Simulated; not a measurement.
W17GeSe36: results and run times by method

The system is a supercell of composition W17GeSe36 with a charge of +1 per cell. A run at the HSE06 level (54 atoms, 1×1×1 shifted k mesh) finished in 2.7 min, on one NVIDIA H100 GPU and 2 threads of an AMD EPYC 7R13 (Zen 3), building on an earlier run. Every run below took under five minutes.

Cell: 54 atoms, edges of 9.750, 9.750 and 12.826 Å, angles of 90°, 90° and 120°, 19.55 Å³ per atom. Single points with forces, computed with an electronic-structure code. Settings: a 1×1×1 shifted k mesh; spin-polarised; total moment held. Each run used one NVIDIA H100 GPU and 2 threads of an AMD EPYC 7R13 (Zen 3).

Method  Basis                         Gap (eV)  Largest force (eV/Å)  Net moment (μB)  Wall time  Notes
PBE     PAW (an earlier set), 550 eV  0.16      0.023                 1.00             17 s
r²SCAN  PAW (an earlier set), 500 eV  0.31      0.440                 1.00             25 s
HSE06   PAW (an earlier set), 420 eV  –         0.625                 –                2.7 min    started from an earlier run; also populations, field gradients and analysis of states

No ratio to PBE is drawn for r²SCAN or HSE06, since the runs differ in settings. At one k point in this cell, the results of HSE06 may be off.

Times are wall-clock times, each measured once on a shared host, where other jobs can slow it. Other jobs may have used the GPU too. The program was a development build of December 2026, and later builds may differ in speed. With spin, its times can include a search for a lower state. Gaps lie between the cell's highest filled and lowest empty level on the k mesh. The 1×1×1 mesh is coarse, and a denser one would cost more. The results hold for the settings shown, and need not be converged.
